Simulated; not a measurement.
# GeN2H3F: results and run times by method

GeN2H3F (SMILES F.N[N+]#[Ge-]) has 7 atoms, and is taken here as neutral and with spin multiplicity 1. A run at the r²SCAN-D4/def2-SVP level (89 basis functions) needed 2.5 s, on 2 threads of an Intel Xeon at 2.5 GHz (Skylake/Cascade Lake). Every run below took under ten seconds.

Neighbour distances: Ge–N 1.63 Å, N–N 1.40 Å, F–H 0.98 Å, N–H 1.02 Å. No bond of normal length joins HF and GeN2H2, which come within 1.58 Å. Single points, computed with an electronic-structure code. Hardware for each run: 2 threads of an Intel Xeon at 2.5 GHz (Skylake/Cascade Lake).
- r²SCAN-D4 (def2-SVP, 89 functions; no search from other starts): 2.5 s; energy −2287.57005 hartree
- HF (STO-3G, 36 functions): 0.61 s; energy −2258.90668 hartree

No ratio is drawn from the two times, since the runs differ in settings.

The r²SCAN-D4/def2-SVP run was launched with `dft run input.yaml --threads 2 --pin off --max-ram 4350MiB --events-out events.jsonl --progress --plain --runs-dir runs`.

Times are wall-clock times, each measured once on a host shared with other jobs, which makes it rough. The program was a development build of December 2026, and later builds may differ in speed. Unless noted, its times include a search for a lower state from other starts. The results hold for the settings shown, and need not be converged.
